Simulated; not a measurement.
# What HF and r²SCAN cost for C2CaN

C2CaN (SMILES [N]=[C]1[C][Ca]1) has 4 atoms, and is taken here as neutral and with spin multiplicity 2. A run at the r²SCAN-D4/def2-SVP level (66 basis functions) needed 3.6 s, on 2 threads of an Arm Neoverse V1.

Neighbour distances: Ca–C 2.23 to 2.59 Å, C–N 1.19 Å, C–C 1.34 Å. Single points, computed with an electronic-structure code. Settings: unrestricted. Each one ran with 2 threads of an Arm Neoverse V1.

| Method | Basis | Energy (hartree) | Wall time | Notes |
| --- | --- | --- | --- | --- |
| r²SCAN-D4 | def2-SVP (66 functions) | −808.11066 | 3.6 s | no search from other starts |
| HF | STO-3G (28 functions) | −798.38891 | 0.22 s |  |

No cost ratio is given, since the runs differ in settings. ⟨S²⟩ of the unrestricted determinant reaches 2.10, against 0.75 for a pure spin state.

The r²SCAN-D4/def2-SVP run was launched with `dft run input.yaml --threads 2 --pin off --max-ram 4350MiB --events-out events.jsonl --progress --plain --runs-dir runs`.

Each time is the wall time of a single run on a shared host, where other jobs can slow it. The times of the program are those of a development build of December 2026. Unless noted, its times include a search for a lower state from other starts. The results hold for the settings shown, and need not be converged.
